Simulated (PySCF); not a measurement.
# What PBE and CAM-B3LYP cost for C2H5B2F2N

C2H5B2F2N (SMILES [BH3-][N+]#CCB(F)F) has 12 atoms, and is taken here as neutral and with spin multiplicity 1. An NMR calculation at the CAM-B3LYP/pcSseg-1 level (144 basis functions) finished in 13 s in PySCF, on 1 thread of an Arm Neoverse V2. Every run below took under a minute.

Neighbour distances include: B–F 1.31 Å, C–N 1.15 Å, B–N 1.53 Å, C–C 1.44 Å. NMR calculations, computed with PySCF 2.14.0 (with in-house routines). Settings: pcSseg-1 (144 functions); density fitting. Each one ran with 1 thread of an Arm Neoverse V2.

| Method | Mean C shielding (ppm) | Mean H shielding (ppm) | HOMO–LUMO gap (eV) | Wall time |
| --- | --- | --- | --- | --- |
| KT3 | 130.8 | 29.06 | 4.58 | 14 s |
| PBE | 125.1 | 28.93 | 4.49 | 14 s |
| CAM-B3LYP | 124.6 | 29.22 | 9.19 | 13 s |
| LC-ωPBE | 128.3 | 29.27 | 11.81 | 18 s |
| mPW1PW91 | 126.3 | 29.13 | 6.71 | 9.3 s |

At the same numerical settings on the same kind of machine, mPW1PW91 took about 0.65 times as long as PBE. A ratio under one can come from fewer iterations or a quieter host.

Times are wall-clock times, each measured once on a host shared with other jobs, which makes it rough. The results hold for the settings shown, and need not be converged.
